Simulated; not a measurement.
# What r²SCAN and CCSD(T) cost for C3H4FGeNO

C3H4FGeNO (SMILES Fc1ocn[c]1[GeH3]) has 11 atoms, and is taken here as neutral and with spin multiplicity 1. A run at the CCSD(T)/def2-SVP level (136 basis functions) finished in 81 s, on 2 threads of an Intel Xeon at 2.5 GHz (Skylake/Cascade Lake).

Neighbour distances include: Ge–C 1.95 Å, C–F 1.31 Å, C–O 1.35 to 1.37 Å, C–N 1.29 to 1.40 Å. Single points, run with an electronic-structure code. Each one ran with 2 threads of an Intel Xeon at 2.5 GHz (Skylake/Cascade Lake).

| Method | Basis | Energy (hartree) | Correlation energy (hartree) | Wall time | Notes |
| --- | --- | --- | --- | --- | --- |
| MP2 | def2-TZVPP (290 functions) | −2421.54001 | −1.39707 | 30 s | 15 frozen orbitals |
| CCSD(T) | def2-SVP (136 functions) | −2420.67453 | −1.20458 | 81 s | 15 frozen orbitals |

No ratio is drawn from the two times, since the runs differ in settings.

Another geometry was used too. Neighbour distances include: Ge–C 1.93 Å, C–F 1.32 Å, C–O 1.34 Å, C–N 1.29 to 1.37 Å. Single point, run with an electronic-structure code. Settings: def2-SVP (136 functions); no search from other starts. r²SCAN-D4 took 4.8 s on 2 threads of an Intel Xeon at 2.5 GHz (Skylake/Cascade Lake). Result: energy −2422.80345 hartree, HOMO–LUMO gap 5.28 eV.

The CCSD(T)/def2-SVP run was launched with `dft run input.yaml --threads 2 --pin off --max-ram 5220MiB --events-out events.jsonl --progress --plain --runs-dir runs`.

Each time is the wall time of a single run on a host shared with other jobs, which makes it rough. The program was a development build of December 2026, and later builds may differ in speed. Unless noted, its times include a search for a lower state from other starts. Results belong to these settings; their convergence is not shown here.
